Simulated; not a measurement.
# What HF and r²SCAN cost for C6H3NO

C6H3NO (SMILES C#CCC(=C=O)C#N) has 11 atoms, and is taken here as neutral and with spin multiplicity 1. A run at the r²SCAN-D4/def2-SVP level (127 basis functions) needed 2.0 s, on 2 threads of an Intel Xeon at 2.7 GHz.

Neighbour distances: C–O 1.16 Å, C–N 1.15 Å, C–C 1.20 to 1.53 Å, C–H 1.05 to 1.09 Å. Single points, computed with an electronic-structure code. Each one ran with 2 threads of an Intel Xeon at 2.7 GHz.
- r²SCAN-D4 (def2-SVP, 127 functions; no search from other starts): 2.0 s; energy −359.81180 hartree
- HF (STO-3G, 43 functions): 0.39 s; energy −353.57520 hartree

No ratio is drawn from the two times, since the runs differ in settings.

The r²SCAN-D4/def2-SVP run was launched with `dft run input.yaml --threads 2 --pin off --max-ram 4350MiB --events-out events.jsonl --progress --plain --runs-dir runs`.

Times are wall-clock times, each measured once on a shared host, where other jobs can slow it. The times of the program are those of a development build of December 2026. Unless noted, its times include a search for a lower state from other starts. The results hold for the settings shown, and need not be converged.
